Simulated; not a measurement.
# W19Se36 at 3 levels of theory: results, times and hardware

The system is a supercell of composition W19Se36 with a charge of +2 per cell. A run at the HSE06 level (55 atoms, 1×1×1 shifted k mesh) needed 3.1 min, on one NVIDIA H100 GPU and 2 threads of an AMD EPYC 7R13 (Zen 3), building on an earlier run. Every run below took under five minutes.

Cell: 55 atoms, edges of 9.750, 9.750 and 12.826 Å, angles of 90°, 90° and 120°, 19.20 Å³ per atom. Single points with forces, computed with an electronic-structure code. Settings: a 1×1×1 shifted k mesh; spin-polarised; total moment held. Each run used one NVIDIA H100 GPU and 2 threads of an AMD EPYC 7R13 (Zen 3).
- PBE (plane waves to 550 eV with PAW (an earlier set)): 8.7 s; gap 0.27 eV, largest force 0.030 eV/Å, net moment 2.00 μB
- r²SCAN (plane waves to 500 eV with PAW (an earlier set)): 13 s; gap 0.40 eV, largest force 0.415 eV/Å, net moment 2.00 μB
- HSE06 (plane waves to 420 eV with PAW (an earlier set); started from an earlier run; also populations, field gradients and analysis of states): 3.1 min; largest force 0.603 eV/Å

No ratio to PBE is drawn for r²SCAN or HSE06, since the runs differ in settings. At one k point in this cell, the results of HSE06 may be off.

Times are wall-clock times, each measured once on a host shared with other jobs, which makes it rough. Other jobs may have used the GPU too. The times of the program are those of a development build of December 2026. With spin, its times can include a search for a lower state. Gaps lie between the cell's highest filled and lowest empty level on the k mesh. The 1×1×1 mesh is coarse, and a denser one would cost more. The results hold for the settings shown, and need not be converged.
